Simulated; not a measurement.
# What PBE and r²SCAN cost for GdBi2O4I

The system is a crystal of composition GdBi2O4I. A relaxation of cell and atoms at the r²SCAN level (8 atoms, 6×6×2 k mesh) needed 41 s, on 8 threads of an Arm Neoverse V1. Every run below took under a minute.

Starting cell: 8 atoms, space group P4/mmm, edges of 3.939, 3.939 and 9.610 Å, angles of 90°, 18.64 Å³ per atom. Relaxations of cell and atoms, run with an electronic-structure code. Further output: populations. Settings: spin-polarised.

| Method | Basis | k mesh | Relaxed volume (Å³/atom) | Gap (eV) | Net moment (μB) | Wall time | Hardware | Notes |
| --- | --- | --- | --- | --- | --- | --- | --- | --- |
| PBE+U | PAW, 420 eV | 6×6×4 | 19.29 | 1.30 | 7.00 | 42 s | 8 threads, Intel Xeon Platinum 8488C (Sapphire Rapids) | U = 6 eV on Gd; also fields on a grid |
| PBEsol+U | PAW, 420 eV | 6×6×4 | 18.28 | 1.38 | 7.00 | 51 s | 8 threads, Arm Neoverse V1 | U = 6 eV on Gd; also fields on a grid |
| r²SCAN | PAW, 500 eV | 6×6×2 | 18.77 | 1.73 | 7.00 | 41 s | 8 threads, Arm Neoverse V1 |  |

No ratio to PBE+U is drawn for r²SCAN, since the runs differ in hardware and settings.

The r²SCAN run was launched with `dft run input.yaml --threads 8 --pin off --max-ram 14336MiB --backend cpu --events-out ev --progress --plain --runs-dir out`.

Each time is the wall time of a single run on a shared host, where other jobs can slow it. The program was a development build of December 2026, and later builds may differ in speed. With spin, its times can include a search for a lower state. Gaps are read on the k mesh, which can miss the band edges. Some runs may not have reached the lowest state. Results belong to these settings; their convergence is not shown here.
